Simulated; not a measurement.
# The cost of calculations on C4H10BNO

C4H10BNO has 17 atoms, and is taken here as neutral and with spin multiplicity 1. A run at the CCSD(T)/def2-SVP level (148 basis functions) took 39 s, on 4 threads of an Arm Neoverse V2. Every run below took under a minute.

Neighbour distances include: C–N 1.15 Å, B–O 1.37 Å, C–C 1.45 Å, B–C 1.57 Å. No bond of normal length joins C2H3N and C2H7BO, which come within 2.52 Å. Single points, computed with an electronic-structure code. Each run used 4 threads of an Arm Neoverse V2.

| Method | Basis | Energy (hartree) | Correlation energy (hartree) | HOMO–LUMO gap (eV) | Dipole (D) | Wall time | Notes |
| --- | --- | --- | --- | --- | --- | --- | --- |
| BLYP-D4 | def2-TZVPP (357 functions) | −313.35520 | – | 6.61 | – | 4.8 s |  |
| revPBE-D4 | def2-TZVPP (357 functions) | −313.39135 | – | 6.64 | – | 4.3 s |  |
| B97M-V | def2-TZVPP (357 functions) | −313.44215 | – | 7.32 | – | 17 s |  |
| r²SCAN-D4 | def2-TZVPP (357 functions) | −313.27185 | – | 7.27 | 2.77 | 9.5 s | also forces |
| HSE06-D4 | def2-TZVPP (357 functions) | −313.06443 | – | 8.22 | – | 7.5 s |  |
| PBE0-D4 | def2-TZVPP (357 functions) | −313.08305 | – | 9.00 | – | 7.0 s |  |
| ωB97X-V | def2-TZVPP (357 functions) | −313.36019 | – | 13.29 | – | 15 s |  |
| B2PLYP | def2-TZVPP (357 functions) | −313.19308 | – | – | – | 15 s | 7 frozen orbitals |
| MP2 | def2-TZVPP (357 functions) | −312.70408 | −1.21791 | – | – | 11 s | 7 frozen orbitals |
| RPA@PBE | def2-TZVPP (357 functions) | −313.40321 | −1.98329 | – | – | 15 s | 7 frozen orbitals |
| CCSD(T) | def2-SVP (148 functions) | −312.21784 | −1.08933 | – | – | 39 s | 7 frozen orbitals |

At the same numerical settings on the same kind of machine, B2PLYP/def2-TZVPP took about 3.1 times as long as BLYP-D4/def2-TZVPP, MP2/def2-TZVPP about 2.2 times and RPA@PBE/def2-TZVPP about 3.0 times. No ratio to BLYP-D4/def2-TZVPP is drawn for r²SCAN-D4/def2-TZVPP or CCSD(T)/def2-SVP, since the runs differ in settings.

The CCSD(T)/def2-SVP run was launched with `dft run in.yaml --threads 4 --pin off --events-out ev --progress --plain --max-ram 11315MiB`.

Each time is the wall time of a single run on a shared host, where other jobs can slow it. The times of the program are those of a development build of December 2026. Unless noted, its times include a search for a lower state from other starts. Results belong to these settings; their convergence is not shown here.
